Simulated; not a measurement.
# The cost of calculations on Si3H5

Si3H5 has 8 atoms, and is taken here with a charge of +1 and with spin multiplicity 3, which need not be its ground state. A run at the PBE0-D4/def2-TZVP level (141 basis functions) finished in 4.1 s, on 4 threads of an AMD EPYC 7B13 (Zen 3).

Neighbour distances: Si–Si 2.30 to 2.39 Å, Si–H 1.48 to 1.51 Å. Single points, computed with an electronic-structure code. Settings: def2-TZVP (141 functions); unrestricted; no search from other starts. Hardware for each run: 4 threads of an AMD EPYC 7B13 (Zen 3).
- PBE-D4 (started from an earlier run): 2.9 s; energy −870.65648 hartree
- r²SCAN-D4 (started from an earlier run): 6.5 s; energy −871.02077 hartree
- PBE0-D4: 4.1 s; energy −870.73757 hartree

No ratio to PBE-D4 is drawn for r²SCAN-D4 or PBE0-D4, because of different settings or a start from an earlier run.

The PBE0-D4 run was launched with `dft run in.yaml --threads 4 --pin off --events-out ev --progress --plain --max-ram 3916MiB`.

Each time is the wall time of a single run on a shared host, where other jobs can slow it. The times of the program are those of a development build of December 2026. The results hold for the settings shown, and need not be converged.
